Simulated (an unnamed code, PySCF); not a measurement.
The cost of calculations on CHFOSe

CHFOSe (SMILES OC(F)=[Se]) has 5 atoms, and is taken here as neutral and with spin multiplicity 1. A run at the CCSD(T)/def2-TZVPP level (155 basis functions) finished in 58 s in the unnamed code, on 2 threads of an Arm Neoverse V1.

Neighbour distances: C–Se 1.77 Å, C–F 1.31 Å, C–O 1.31 Å, O–H 0.97 Å. Single points, computed with the unnamed code. Hardware for each run: 2 threads of an Arm Neoverse V1.

Method        Basis                       Energy (hartree)  Correlation energy (hartree)  HOMO–LUMO gap (eV)  Dipole (D)  Wall time  Notes
LDA           def2-TZVPP (155 functions)  −2610.48785       –                             3.09                –           1.1 s
BLYP-D4       def2-TZVPP (155 functions)  −2615.42995       –                             3.08                –           1.9 s
B97M-V        def2-TZVPP (155 functions)  −2614.91031       –                             3.68                –           7.0 s
r²SCAN-D4     def2-TZVPP (155 functions)  −2615.30322       –                             3.52                2.11        4.6 s      also forces
CAM-B3LYP-D4  def2-TZVPP (155 functions)  −2615.46803       –                             7.60                –           2.9 s
HSE06-D4      def2-TZVPP (155 functions)  −2614.90353       –                             4.42                –           2.8 s
PBE0-D4       def2-TZVPP (155 functions)  −2614.90939       –                             5.20                –           2.5 s
B2PLYP        def2-TZVPP (155 functions)  −2614.89888       –                             –                   –           4.7 s      12 frozen orbitals
MP2           def2-QZVPP (290 functions)  −2613.98742       −1.26201                      –                   –           14 s       12 frozen orbitals
RPA@PBE       def2-TZVPP (155 functions)  −2613.96512       −1.35542                      –                   –           4.0 s      12 frozen orbitals
CCSD(T)       def2-TZVPP (155 functions)  −2613.61310       −0.94442                      –                   –           58 s       12 frozen orbitals

At the same numerical settings on the same kind of machine, B2PLYP/def2-TZVPP took about 4.4 times as long as LDA/def2-TZVPP, RPA@PBE/def2-TZVPP about 3.8 times and CCSD(T)/def2-TZVPP about 55 times. No ratio to LDA/def2-TZVPP is drawn for r²SCAN-D4/def2-TZVPP or MP2/def2-QZVPP, since the runs differ in settings.

Another geometry was used too. Neighbour distances: C–Se 1.80 Å, C–F 1.40 Å, C–O 1.34 Å, O–H 0.99 Å. Single points, run with PySCF 2.14.0. Hardware for each run: 1 thread of an Arm Neoverse V1.

Method      Basis                  Energy (hartree)  HOMO–LUMO gap (eV)  Dipole (D)  Notes
SCAN0       STO-3G (34 functions)  −2607.60451       5.21                2.79        sfX2C
G₀W₀@SCAN0  6-31G* (76 functions)  –                 9.38                –

The GW gap is that between quasiparticle levels.

The CCSD(T)/def2-TZVPP run was launched with:
    dft run in.yaml --threads 2 --pin off --events-out ev --progress --plain --max-ram 4352MiB

Times are wall-clock times, each measured once on a shared host, where other jobs can slow it. The times of the unnamed code are those of a development build of December 2026. Unless noted, its times include a search for a lower state from other starts. Results belong to these settings; their convergence is not shown here.
